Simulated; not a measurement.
# How long does MP2 take for C3HAl?

C3HAl (SMILES [Al][c]1[c][cH+]1) has 5 atoms, and is taken here with a charge of +1 and with spin multiplicity 2. A run at the MP2/def2-TZVPP level (149 basis functions) needed 65 s, on 1 thread of an AMD EPYC (Zen 3). Every run below took under five minutes.

Neighbour distances: Al–C 2.26 Å, C–C 1.35 to 1.41 Å, C–H 1.09 Å. Single points, run with an electronic-structure code. Settings: unrestricted. Each one ran with 1 thread of an AMD EPYC (Zen 3).

| Method | Basis | Energy (hartree) | Correlation energy (hartree) | Wall time | Notes |
| --- | --- | --- | --- | --- | --- |
| PBE0 | def2-TZVPD (163 functions) | −356.66346 | – | 44 s | also forces |
| MP2 | def2-TZVPP (149 functions) | −356.16904 | −0.43167 | 65 s | 8 frozen orbitals |
| CCSD(T) | def2-SVP (65 functions) | −355.93773 | −0.41448 | 33 s | 8 frozen orbitals |

No ratio to PBE0/def2-TZVPD is drawn for MP2/def2-TZVPP or CCSD(T)/def2-SVP, since the runs differ in settings. A busy host probably lengthened the runs of PBE0/def2-TZVPD, MP2/def2-TZVPP and CCSD(T)/def2-SVP.

Another geometry was used too. Neighbour distances: Al–C 1.98 Å, C–C 1.38 to 1.43 Å, C–H 1.07 Å. Single point, computed with an electronic-structure code. Settings: def2-SVP (65 functions); unrestricted; no search from other starts. r²SCAN-D4 took 6.3 s on 1 thread of an AMD EPYC (Zen 3). Result: energy −356.60266 hartree.

The MP2/def2-TZVPP run was launched with `dft run input.yaml --threads 1 --pin off --max-ram 2610MiB --events-out events.jsonl --progress --plain --runs-dir runs`.

Times are wall-clock times, each measured once on a host shared with other jobs, which makes it rough. The times of the program are those of a development build of December 2026. Unless noted, its times include a search for a lower state from other starts. Results belong to these settings; their convergence is not shown here.
